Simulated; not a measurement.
# Timings for CH6AlNSSi: LDA, CCSD(T) and more

CH6AlNSSi has 11 atoms, and is taken here as neutral and with spin multiplicity 1. A run at the CCSD(T)/def2-TZVPP level (272 basis functions) took 3.0 min, on 4 threads of an Arm Neoverse V1.

Neighbour distances include: Si–S 2.28 Å, Al–S 2.50 Å, Al–Si 2.40 Å, C–S 1.80 Å. Single points, computed with an electronic-structure code. Hardware for each run: 4 threads of an Arm Neoverse V1.

| Method | Basis | Energy (hartree) | Correlation energy (hartree) | HOMO–LUMO gap (eV) | Dipole (D) | Wall time | Notes |
| --- | --- | --- | --- | --- | --- | --- | --- |
| LDA | def2-TZVPP (272 functions) | −1022.21554 | – | 3.82 | – | 1.8 s |  |
| BLYP-D4 | def2-TZVPP (272 functions) | −1026.61634 | – | 3.98 | – | 3.1 s |  |
| B97M-V | def2-TZVPP (272 functions) | −1026.39832 | – | 4.48 | – | 12 s |  |
| r²SCAN-D4 | def2-TZVPP (272 functions) | −1026.50074 | – | 4.35 | 1.35 | 7.0 s | also forces |
| HSE06-D4 | def2-TZVPP (272 functions) | −1026.12704 | – | 5.24 | – | 4.7 s |  |
| LC-ωPBE | def2-TZVPP (272 functions) | −1026.27219 | – | 10.65 | – | 3.6 s |  |
| PBE0-D4 | def2-TZVPP (272 functions) | −1026.15276 | – | 6.02 | – | 4.5 s |  |
| PBE-QIDH | def2-TZVPP (272 functions) | −1025.86446 | – | – | – | 8.0 s | 17 frozen orbitals |
| MP2 | def2-QZVPP (504 functions) | −1025.07044 | −0.80366 | – | – | 31 s | 17 frozen orbitals |
| RPA@PBE | def2-TZVPP (272 functions) | −1025.46459 | −1.30153 | – | – | 7.0 s | 17 frozen orbitals |
| CCSD(T) | def2-TZVPP (272 functions) | −1025.07847 | −0.84282 | – | – | 3.0 min | 17 frozen orbitals |

At the same numerical settings on the same kind of machine, PBE-QIDH/def2-TZVPP took about 4.5 times as long as LDA/def2-TZVPP, RPA@PBE/def2-TZVPP about 3.9 times and CCSD(T)/def2-TZVPP about 99 times. No ratio to LDA/def2-TZVPP is drawn for r²SCAN-D4/def2-TZVPP or MP2/def2-QZVPP, since the runs differ in settings.

The CCSD(T)/def2-TZVPP run was launched with `dft run in.yaml --threads 4 --pin off --events-out ev --progress --plain --max-ram 10444MiB`.

Each time is the wall time of a single run on a shared host, where other jobs can slow it. The times of the program are those of a development build of December 2026. Unless noted, its times include a search for a lower state from other starts. Results belong to these settings; their convergence is not shown here.
